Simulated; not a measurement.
Timings for C2H5Na: PBE, CCSD(T) and more

C2H5Na has 8 atoms, and is taken here as neutral and with spin multiplicity 1. A run at the CCSD(T)/def2-TZVPP level (164 basis functions) finished in 33 s, on 2 threads of an Arm Neoverse V2.

Neighbour distances: Na–C 2.28 Å, C–C 1.34 Å, C–H 1.09 to 1.10 Å, H–H 0.75 Å. No bond of normal length joins C2H3Na and H2, which come within 2.30 Å. Single points, computed with an electronic-structure code. Settings: def2-TZVPP (164 functions). Each one ran with 2 threads of an Arm Neoverse V2.

Method     Energy (hartree)  Correlation energy (hartree)  HOMO–LUMO gap (eV)  Wall time  Notes
PBE-D4     −241.21898        –                             –                   1.6 s
r²SCAN-D4  −241.36249        –                             –                   3.4 s
B3LYP-D4   −241.47994        –                             –                   2.3 s
PBE0-D4    −241.24153        –                             3.65                2.2 s
ωB97M-V    −241.37857        –                             –                   8.5 s
CCSD(T)    −241.01875        −0.59321                      –                   33 s       3 frozen orbitals

At the same numerical settings on the same kind of machine, r²SCAN-D4 took about 2.2 times as long as PBE-D4, ωB97M-V about 5.5 times and CCSD(T) about 21 times.

The CCSD(T) run was launched with:
    dft run in.yaml --threads 2 --pin off --events-out ev --progress --plain --max-ram 4352MiB

Times are wall-clock times, each measured once on a host shared with other jobs, which makes it rough. The times of the program are those of a development build of December 2026. Unless noted, its times include a search for a lower state from other starts. Results belong to these settings; their convergence is not shown here.
